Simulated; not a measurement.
How long does CCSD(T) take for C4H8BN?

C4H8BN (SMILES BCCCC#N) has 14 atoms, and is taken here as neutral and with spin multiplicity 1. A run at the CCSD(T)/def2-SVP level (124 basis functions) finished in 36 s, on 2 threads of an Intel Xeon at 2.5 GHz (Skylake/Cascade Lake).

Neighbour distances include: C–N 1.16 Å, C–C 1.47 to 1.54 Å, B–C 1.56 Å, C–H 1.10 to 1.12 Å. Single points, computed with an electronic-structure code. Each run used 2 threads of an Intel Xeon at 2.5 GHz (Skylake/Cascade Lake).

Method   Basis                       Energy (hartree)  Correlation energy (hartree)  Wall time  Notes
MP2      def2-TZVPP (298 functions)  −236.28047        −0.95439                      24 s       6 frozen orbitals
CCSD(T)  def2-SVP (124 functions)    −235.93780        −0.87368                      36 s       6 frozen orbitals

No cost ratio is given, since the runs differ in settings.

Another geometry was used too. Neighbour distances include: C–N 1.14 Å, C–C 1.44 to 1.54 Å, B–C 1.57 Å, C–H 1.09 to 1.10 Å. Single point, run with an electronic-structure code. Settings: def2-SVP (124 functions); no search from other starts. r²SCAN-D4 took 8.5 s on 2 threads of an Intel Xeon at 2.5 GHz (Skylake/Cascade Lake). Result: energy −236.47041 hartree, HOMO–LUMO gap 5.78 eV.

The CCSD(T)/def2-SVP run was launched with:
    dft run input.yaml --threads 2 --pin off --max-ram 5220MiB --events-out events.jsonl --progress --plain --runs-dir runs

Times are wall-clock times, each measured once on a shared host, where other jobs can slow it. The program was a development build of December 2026, and later builds may differ in speed. Unless noted, its times include a search for a lower state from other starts. The results hold for the settings shown, and need not be converged.
